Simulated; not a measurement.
# Timings for C3H9AlSSi: r²SCAN, CCSD(T) and more

C3H9AlSSi (SMILES CC=[CH][AlH][S][SiH3]) has 15 atoms, and is taken here as neutral and with spin multiplicity 1. A run at the CCSD(T)/def2-SVP level (141 basis functions) finished in 15 s, on 4 threads of an Intel Xeon Platinum 8175M (Skylake). Every run below took under a minute.

Neighbour distances include: Si–S 2.15 Å, Al–S 2.20 Å, Al–C 1.94 Å, C–C 1.35 to 1.49 Å. Single points, computed with an electronic-structure code. Hardware for each run: 4 threads of an Intel Xeon Platinum 8175M (Skylake).
- MP2 (def2-TZVPP, 345 functions; 18 frozen orbitals): 12 s; energy −1048.22608 hartree, correlation energy −0.87892 hartree
- CCSD(T) (def2-SVP, 141 functions; 18 frozen orbitals): 15 s; energy −1047.70123 hartree, correlation energy −0.80684 hartree

No cost ratio is given, since the runs differ in settings.

Another geometry was used too. Neighbour distances include: Si–S 2.15 Å, Al–S 2.20 Å, Al–C 1.97 Å, C–C 1.34 to 1.49 Å. Single point, run with an electronic-structure code. Settings: def2-SVP (141 functions); no search from other starts. r²SCAN-D4 took 1.8 s on 4 threads of an Intel Xeon Platinum 8175M (Skylake). Result: energy −1049.34560 hartree.

The CCSD(T)/def2-SVP run was launched with `dft run input.yaml --threads 4 --pin off --max-ram 7830MiB --events-out events.jsonl --progress --plain --runs-dir runs`.

Times are wall-clock times, each measured once on a shared host, where other jobs can slow it. The times of the program are those of a development build of December 2026. Unless noted, its times include a search for a lower state from other starts. Results belong to these settings; their convergence is not shown here.
